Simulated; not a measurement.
# Timings for WIr4: PBE and r²SCAN

The system is a crystal of composition WIr4. A run at the r²SCAN level (5 atoms, 12×12×6 k mesh) needed 24 s, on 1 thread of an Intel Xeon Platinum 8375C (Ice Lake). Every run below took under five minutes.

Cell: 5 atoms, space group P6/mmm, edges of 4.311, 4.311 and 5.333 Å, angles of 90°, 90° and 120°, 17.17 Å³ per atom. Single points with forces and stress, computed with an electronic-structure code. Settings: a 12×12×6 k mesh; no spin polarisation. Each run used 1 thread of an Intel Xeon Platinum 8375C (Ice Lake).
- PBE (plane waves to 420 eV with PAW; also bands on a path, DOS, Bader charges, populations and fields on a grid): 67 s; no gap, pressure 0.0 GPa, largest force 0.002 eV/Å
- r²SCAN (plane waves to 500 eV with PAW): 24 s; no gap, pressure −5.5 GPa, largest force 0.020 eV/Å

No ratio is drawn from the two times, since the runs differ in settings.

The r²SCAN run was launched with `dft run input.yaml --threads 1 --pin off --max-ram 2560MiB --backend cpu --events-out ev --progress --plain --runs-dir out`.

Times are wall-clock times, each measured once on a host shared with other jobs, which makes it rough. The program was a development build of December 2026, and later builds may differ in speed. The results hold for the settings shown, and need not be converged.
